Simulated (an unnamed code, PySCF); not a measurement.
The cost of calculations on C3H9BO

C3H9BO (SMILES BOCCC) has 14 atoms, and is taken here as neutral and with spin multiplicity 1. A run at the CCSD(T)/def2-TZVPP level (281 basis functions) finished in 3.1 min in the unnamed code, on 4 threads of an Arm Neoverse V2.

Neighbour distances include: C–O 1.42 Å, B–O 1.34 Å, C–C 1.51 to 1.52 Å, C–H 1.09 to 1.10 Å. Single points, computed with the unnamed code. Each one ran with 4 threads of an Arm Neoverse V2.

Method     Basis                       Energy (hartree)  Correlation energy (hartree)  HOMO–LUMO gap (eV)  Dipole (D)  Wall time  Notes
PBE-D4     def2-TZVPP (281 functions)  −219.62809        –                             5.73                1.89        2.3 s      also forces
r²SCAN-D4  def2-TZVPP (281 functions)  −219.78861        –                             6.44                1.86        4.1 s      also forces
B3LYP-D4   def2-TZVPP (281 functions)  −219.95138        –                             7.74                1.83        4.1 s      also forces
PBE0-D4    def2-TZVPP (281 functions)  −219.65915        –                             8.20                –           2.4 s
ωB97X-V    def2-TZVPP (281 functions)  −219.85782        –                             12.82               –           7.0 s
B2PLYP     def2-TZVPP (281 functions)  −219.72940        –                             –                   –           4.6 s      5 frozen orbitals
MP2        def2-QZVPP (555 functions)  −219.44390        −0.92399                      –                   –           22 s       5 frozen orbitals
CCSD(T)    def2-TZVPP (281 functions)  −219.45896        −0.94984                      –                   –           3.1 min    5 frozen orbitals

With matching settings and hardware, r²SCAN-D4/def2-TZVPP took about 1.8 times as long as PBE-D4/def2-TZVPP, and B3LYP-D4/def2-TZVPP about 1.8 times. No ratio to PBE-D4/def2-TZVPP is drawn for the other higher levels, since the runs differ in settings.

Another geometry was used too. Neighbour distances include: C–O 1.41 Å, B–O 1.34 Å, C–C 1.51 to 1.52 Å, C–H 1.10 to 1.11 Å. NMR calculations, run with PySCF 2.14.0 (with in-house routines). Settings: pcSseg-1 (130 functions); density fitting. Hardware for each run: 1 thread of an Arm Neoverse V2.

Method  Mean C shielding (ppm)  Mean H shielding (ppm)  HOMO–LUMO gap (eV)
PBE     137.9                   28.44                   5.76
PBE0    144.2                   28.59                   8.26

The CCSD(T)/def2-TZVPP run was launched with:
    dft run in.yaml --threads 4 --pin off --events-out ev --progress --plain --max-ram 10444MiB

Each time is the wall time of a single run on a shared host, where other jobs can slow it. The times of the unnamed code are those of a development build of December 2026. Unless noted, its times include a search for a lower state from other starts. Results belong to these settings; their convergence is not shown here.
